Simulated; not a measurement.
Timings for Os3Sn7: PBE and r²SCAN

The system is a crystal of composition Os3Sn7. A run at the r²SCAN level (20 atoms, 5×5×5 k mesh) needed 85 s, on 1 thread of an Intel Xeon Platinum 8488C (Sapphire Rapids).

Starting cell: 20 atoms, space group Im-3m, edges of 8.232 Å, angles of 109.5°, 21.47 Å³ per atom. Relaxation of cell and atoms, run with an electronic-structure code. Settings: plane waves to 420 eV with PAW; a 6×6×6 k mesh; no spin polarisation. PBE took 12 min on 1 thread of an Intel Xeon at 2.5 GHz (Skylake/Cascade Lake). Result: relaxed volume 21.46 Å³/atom, no gap.

Another cell: 20 atoms, space group Im-3m, edges of 8.128 Å, angles of 109.5°, 20.67 Å³ per atom. Single point with forces, stress, populations and field gradients, run with an electronic-structure code. Settings: plane waves to 500 eV with PAW; a 5×5×5 k mesh; no spin polarisation. r²SCAN took 85 s on 1 thread of an Intel Xeon Platinum 8488C (Sapphire Rapids). Result: no gap, pressure 1.9 GPa, largest force 0.148 eV/Å.

The r²SCAN run was launched with:
    dft run input.yaml --threads 1 --pin off --max-ram 3072MiB --backend cpu --events-out ev --progress --plain --runs-dir out

Times are wall-clock times, each measured once on a host shared with other jobs, which makes it rough. The times of the program are those of a development build of December 2026. Results belong to these settings; their convergence is not shown here.
